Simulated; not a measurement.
# YTe at 3 levels of theory: results, times and hardware

The system is a crystal of composition YTe. A run at the r²SCAN level (4 atoms, 6×6×10 k mesh) needed 15 s, on 2 threads of an Arm Neoverse V2.

Cell: 4 atoms, space group Pm-3m, edges of 5.351, 5.351 and 3.784 Å, angles of 90°, 27.09 Å³ per atom. Single points with forces, stress and populations, run with an electronic-structure code. Settings: a 6×6×10 k mesh; no spin polarisation. Hardware for each run: 2 threads of an Arm Neoverse V2.

| Method | Basis | Gap (eV) | Pressure (GPa) | Wall time | Notes |
| --- | --- | --- | --- | --- | --- |
| LDA | PAW, 420 eV | none | −4.8 | 5.8 s |  |
| PBEsol | PAW, 420 eV | none | −3.0 | 5.8 s |  |
| r²SCAN | PAW, 500 eV | none | 0.0 | 15 s | also fields on a grid |

No ratio to LDA is drawn for r²SCAN, since the runs differ in settings.

The r²SCAN run was launched with `dft run input.yaml --threads 2 --pin off --max-ram 2662MiB --backend cpu --events-out ev --progress --plain --runs-dir out`.

Each time is the wall time of a single run on a shared host, where other jobs can slow it. The program was a development build of December 2026, and later builds may differ in speed. The results hold for the settings shown, and need not be converged.
